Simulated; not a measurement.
# CH9N2Si: results and run times by method

CH9N2Si (SMILES C=[NH+][SiH3].N) has 13 atoms, and is taken here with a charge of +1 and with spin multiplicity 1. A run at the r²SCAN-D4/def2-SVP level (105 basis functions) took 1.4 s, on 2 threads of an Intel Xeon Platinum 8488C (Sapphire Rapids). Every run below took under ten seconds.

Neighbour distances include: Si–N 1.87 Å, C–N 1.26 Å, Si–H 1.45 to 1.48 Å, N–H 1.02 Å. No bond of normal length joins CH6NSi and NH3, which come within 2.47 Å. Single points, run with an electronic-structure code. Each one ran with 2 threads of an Intel Xeon Platinum 8488C (Sapphire Rapids).

| Method | Basis | Energy (hartree) | HOMO–LUMO gap (eV) | Wall time | Notes |
| --- | --- | --- | --- | --- | --- |
| r²SCAN-D4 | def2-SVP (105 functions) | −441.93080 | 3.24 | 1.4 s | no search from other starts |
| HF | STO-3G (33 functions) | −435.53111 | – | 0.16 s |  |

No ratio is drawn from the two times, since the runs differ in settings.

The r²SCAN-D4/def2-SVP run was launched with `dft run input.yaml --threads 2 --pin off --max-ram 4350MiB --events-out events.jsonl --progress --plain --runs-dir runs`.

Each time is the wall time of a single run on a host shared with other jobs, which makes it rough. The program was a development build of December 2026, and later builds may differ in speed. Unless noted, its times include a search for a lower state from other starts. Results belong to these settings; their convergence is not shown here.
